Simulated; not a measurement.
The cost of calculations on C2H6KSi

C2H6KSi (SMILES C[C]([SiH3])[K]) has 10 atoms, and is taken here as neutral and with spin multiplicity 2. A run at the r²SCAN-D4/def2-SVP level (100 basis functions) needed 5.4 s, on 2 threads of an Arm Neoverse V1.

Neighbour distances include: K–C 2.74 Å, Si–C 1.84 Å, C–C 1.50 Å, Si–H 1.47 to 1.48 Å. Single points, run with an electronic-structure code. Settings: unrestricted. Hardware for each run: 2 threads of an Arm Neoverse V1.

Method     Basis                     Energy (hartree)  Wall time  Notes
r²SCAN-D4  def2-SVP (100 functions)  −968.80264        5.4 s      no search from other starts
HF         STO-3G (38 functions)     −956.90134        0.44 s

No ratio is drawn from the two times, since the runs differ in settings. ⟨S²⟩ of the unrestricted determinant reaches 1.33, against 0.75 for a pure spin state.

The r²SCAN-D4/def2-SVP run was launched with:
    dft run input.yaml --threads 2 --pin off --max-ram 4350MiB --events-out events.jsonl --progress --plain --runs-dir runs

Times are wall-clock times, each measured once on a shared host, where other jobs can slow it. The program was a development build of December 2026, and later builds may differ in speed. Unless noted, its times include a search for a lower state from other starts. The results hold for the settings shown, and need not be converged.
